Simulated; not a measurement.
# The cost of calculations on CH5BSSi

CH5BSSi (SMILES BC1[SiH2]S1) has 9 atoms, and is taken here as neutral and with spin multiplicity 1. A run at the CCSD(T)/def2-TZVPP level (216 basis functions) finished in 74 s, on 2 threads of an Arm Neoverse V1. Every run below took under five minutes.

Neighbour distances include: Si–S 2.07 Å, C–S 1.86 Å, Si–C 1.89 Å, B–C 1.51 Å. Single points, computed with an electronic-structure code. Each run used 2 threads of an Arm Neoverse V1.

| Method | Basis | Energy (hartree) | Correlation energy (hartree) | HOMO–LUMO gap (eV) | Dipole (D) | Wall time | Notes |
| --- | --- | --- | --- | --- | --- | --- | --- |
| LDA | def2-TZVPP (216 functions) | −750.46643 | – | 3.75 | – | 1.8 s |  |
| BLYP-D4 | def2-TZVPP (216 functions) | −753.64487 | – | 3.90 | – | 3.3 s |  |
| B97M-V | def2-TZVPP (216 functions) | −753.51479 | – | 4.53 | – | 14 s |  |
| r²SCAN-D4 | def2-TZVPP (216 functions) | −753.58011 | – | 4.47 | 1.77 | 7.5 s | also forces |
| CAM-B3LYP-D4 | def2-TZVPP (216 functions) | −753.64998 | – | 8.43 | – | 4.7 s |  |
| HSE06-D4 | def2-TZVPP (216 functions) | −753.31453 | – | 5.27 | – | 4.4 s |  |
| PBE0-D4 | def2-TZVPP (216 functions) | −753.33342 | – | 6.05 | – | 4.2 s |  |
| PBE-QIDH | def2-TZVPP (216 functions) | −753.14518 | – | – | – | 7.5 s | 12 frozen orbitals |
| MP2 | def2-QZVPP (404 functions) | −752.58199 | −0.60639 | – | – | 24 s | 12 frozen orbitals |
| RPA@PBE | def2-TZVPP (216 functions) | −752.89817 | −0.99422 | – | – | 6.5 s | 12 frozen orbitals |
| CCSD(T) | def2-TZVPP (216 functions) | −752.59271 | −0.64020 | – | – | 74 s | 12 frozen orbitals |

At the same numerical settings on the same kind of machine, PBE-QIDH/def2-TZVPP took about 4.3 times as long as LDA/def2-TZVPP, RPA@PBE/def2-TZVPP about 3.7 times and CCSD(T)/def2-TZVPP about 42 times. No ratio to LDA/def2-TZVPP is drawn for r²SCAN-D4/def2-TZVPP or MP2/def2-QZVPP, since the runs differ in settings.

The CCSD(T)/def2-TZVPP run was launched with `dft run in.yaml --threads 2 --pin off --events-out ev --progress --plain --max-ram 4352MiB`.

Times are wall-clock times, each measured once on a shared host, where other jobs can slow it. The times of the program are those of a development build of December 2026. Unless noted, its times include a search for a lower state from other starts. The results hold for the settings shown, and need not be converged.
